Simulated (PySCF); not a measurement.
# Timings for C6H7NO: KT3, PBE0 and more

C6H7NO (SMILES Nc1ccc(O)cc1) has 15 atoms, and is taken here as neutral and with spin multiplicity 1. An NMR calculation at the PBE0/pcSseg-2 level (386 basis functions) needed 36 s in PySCF, on 2 threads of an Intel Xeon 6975P-C (Granite Rapids). Every run below took under a minute.

Neighbour distances include: C–O 1.36 Å, C–N 1.40 Å, C–C 1.38 to 1.39 Å, O–H 0.96 Å. NMR calculations, run with PySCF 2.14.0 (with in-house routines). Settings: pcSseg-2 (386 functions); density fitting. Each one ran with 2 threads of an Intel Xeon 6975P-C (Granite Rapids).
- KT3: 42 s; mean C shielding 60.8 ppm, mean H shielding 26.58 ppm, HOMO–LUMO gap 3.53 eV
- B97-2: 34 s; mean C shielding 54.5 ppm, mean H shielding 26.43 ppm, HOMO–LUMO gap 5.06 eV
- PBE0 (also field gradients): 36 s; mean C shielding 52.6 ppm, mean H shielding 26.27 ppm, HOMO–LUMO gap 5.32 eV
- ωB97X-D: 45 s; mean C shielding 50.8 ppm, mean H shielding 26.37 ppm, HOMO–LUMO gap 8.76 eV

With matching settings and hardware, ωB97X-D took about 1.1 times as long as KT3. No ratio to KT3 is drawn for PBE0, since the runs differ in settings.

Each time is the wall time of a single run on a shared host, where other jobs can slow it. Results belong to these settings; their convergence is not shown here.
